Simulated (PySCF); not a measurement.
# C2H9NSi2: results and run times by method

C2H9NSi2 (SMILES C1C[SiH2]N[SiH2]1) has 14 atoms, and is taken here as neutral and with spin multiplicity 1. An NMR calculation at the B3LYP/pcSseg-1 level (144 basis functions) took 13 s in PySCF, on 1 thread of an Arm Neoverse V1. Every run below took under a minute.

Neighbour distances include: Si–N 1.75 Å, Si–C 1.89 Å, C–C 1.54 Å, Si–H 1.50 Å. NMR calculations, computed with PySCF 2.14.0 (with in-house routines). Settings: pcSseg-1 (144 functions); density fitting. Each one ran with 1 thread of an Arm Neoverse V1.
- BP86: 19 s; mean C shielding 171.7 ppm, mean H shielding 28.55 ppm, HOMO–LUMO gap 5.69 eV
- PBE: 19 s; mean C shielding 172.0 ppm, mean H shielding 28.46 ppm, HOMO–LUMO gap 5.60 eV
- B3LYP: 13 s; mean C shielding 172.0 ppm, mean H shielding 28.84 ppm, HOMO–LUMO gap 7.37 eV
- PBE0: 18 s; mean C shielding 178.1 ppm, mean H shielding 28.68 ppm, HOMO–LUMO gap 7.81 eV
- WP04: 16 s; mean C shielding 164.1 ppm, mean H shielding 29.36 ppm, HOMO–LUMO gap 7.31 eV

With matching settings and hardware, PBE0 took about as long as PBE.

Times are wall-clock times, each measured once on a host shared with other jobs, which makes it rough. Results belong to these settings; their convergence is not shown here.
